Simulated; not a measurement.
# Timings for Mo17AlS36: PBE, HSE06 and more

The system is a supercell of composition Mo17AlS36 with a charge of −1 per cell. A run at the HSE06 level (54 atoms, 1×1×1 shifted k mesh) needed 3.5 min, on 8 threads of an Arm Neoverse V2, building on an earlier run.

Cell: 54 atoms, edges of 9.367, 9.367 and 12.083 Å, angles of 90°, 90° and 120°, 17.00 Å³ per atom. Single points with forces, run with an electronic-structure code. Settings: a 1×1×1 shifted k mesh; no spin polarisation. Each run used 8 threads of an Arm Neoverse V2.
- LDA (plane waves to 420 eV with PAW (an earlier set)): 9.7 s; gap 0.25 eV, largest force 0.399 eV/Å
- PBE (plane waves to 550 eV with PAW (an earlier set)): 16 s; gap 0.27 eV, largest force 0.019 eV/Å
- r²SCAN (plane waves to 500 eV with PAW (an earlier set)): 19 s; gap 0.33 eV, largest force 0.232 eV/Å
- HSE06 (plane waves to 420 eV with PAW (an earlier set); started from an earlier run; also populations and analysis of states): 3.5 min; largest force 0.581 eV/Å

No ratio to PBE is drawn for r²SCAN or HSE06, since the runs differ in settings. At one k point in this cell, the results of HSE06 may be off.

The HSE06 run was launched with `dft run input.yaml --threads 8 --pin off --max-ram 18841MiB --backend cpu --events-out ev --progress --plain --runs-dir out`.

Times are wall-clock times, each measured once on a host shared with other jobs, which makes it rough. The program was a development build of December 2026, and later builds may differ in speed. Gaps lie between the cell's highest filled and lowest empty level on the k mesh. The 1×1×1 mesh is coarse, and a denser one would cost more. Results belong to these settings; their convergence is not shown here.
